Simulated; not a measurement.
The cost of calculations on CH5AlCaO

CH5AlCaO has 9 atoms, and is taken here as neutral and with spin multiplicity 1. A run at the r²SCAN-D4/def2-SVP level (95 basis functions) finished in 1.8 s, on 2 threads of an Arm Neoverse V2. Every run below took under ten seconds.

Neighbour distances include: Ca–Al 2.90 Å, Ca–O 2.85 Å, Ca–C 2.40 Å, Al–O 1.71 Å. Single points, run with an electronic-structure code. Hardware for each run: 2 threads of an Arm Neoverse V2.

Method     Basis                    Energy (hartree)  Wall time  Notes
r²SCAN-D4  def2-SVP (95 functions)  −1035.97200       1.8 s      no search from other starts
HF         STO-3G (37 functions)    −1023.05391       0.16 s

No ratio is drawn from the two times, since the runs differ in settings.

The r²SCAN-D4/def2-SVP run was launched with:
    dft run input.yaml --threads 2 --pin off --max-ram 4350MiB --events-out events.jsonl --progress --plain --runs-dir runs

Each time is the wall time of a single run on a shared host, where other jobs can slow it. The times of the program are those of a development build of December 2026. Unless noted, its times include a search for a lower state from other starts. Results belong to these settings; their convergence is not shown here.
